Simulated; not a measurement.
How long does CCSD(T) take for C2H2NiO2?

C2H2NiO2 has 7 atoms, and is taken here as neutral and with spin multiplicity 1. A run at the CCSD(T)/def2-TZVP level (181 basis functions) took 3.1 min, on 2 threads of an Intel Xeon Platinum 8375C (Ice Lake), building on an earlier run. Every run below took under five minutes.

Neighbour distances: Ni–C 1.75 Å, C–O 1.15 Å, Ni–H 1.51 Å. Single points, run with an electronic-structure code. Settings: def2-TZVP (181 functions); no search from other starts; started from an earlier run. Hardware for each run: 2 threads of an Intel Xeon Platinum 8375C (Ice Lake).

Method     Energy (hartree)  Correlation energy (hartree)  HOMO–LUMO gap (eV)  Dipole (D)  Wall time  Notes
LDA        −1731.91421       –                             2.54                –           1.8 s
PBE-D4     −1735.84802       –                             2.56                –           3.8 s
B97M-V     −1735.93685       –                             2.95                –           10 s
r²SCAN-D4  −1736.18686       –                             2.83                0.01        7.5 s      also forces
HF         −1733.43284       –                             11.48               –           4.1 s
B3LYP-D4   −1736.34472       –                             4.83                –           4.7 s
HSE06-D4   −1735.77387       –                             4.54                –           4.7 s
ωB97M-V    −1736.13253       –                             9.50                –           13 s
PBE-QIDH   −1735.57207       –                             –                   –           8.5 s      9 frozen orbitals
RPA@PBE    −1735.42824       −2.14618                      –                   –           7.5 s      9 frozen orbitals
CCSD(T)    −1734.93815       −1.50530                      –                   –           3.1 min    9 frozen orbitals

No ratio to PBE-D4 is drawn for the higher levels, because of different settings or a start from an earlier run. The T1 diagnostic reaches 0.049, so coupled cluster is less dependable here than usual.

The CCSD(T) run was launched with:
    dft run in.yaml --threads 2 --pin off --events-out ev --progress --plain --max-ram 4352MiB

Each time is the wall time of a single run on a host shared with other jobs, which makes it rough. The program was a development build of December 2026, and later builds may differ in speed. Results belong to these settings; their convergence is not shown here.
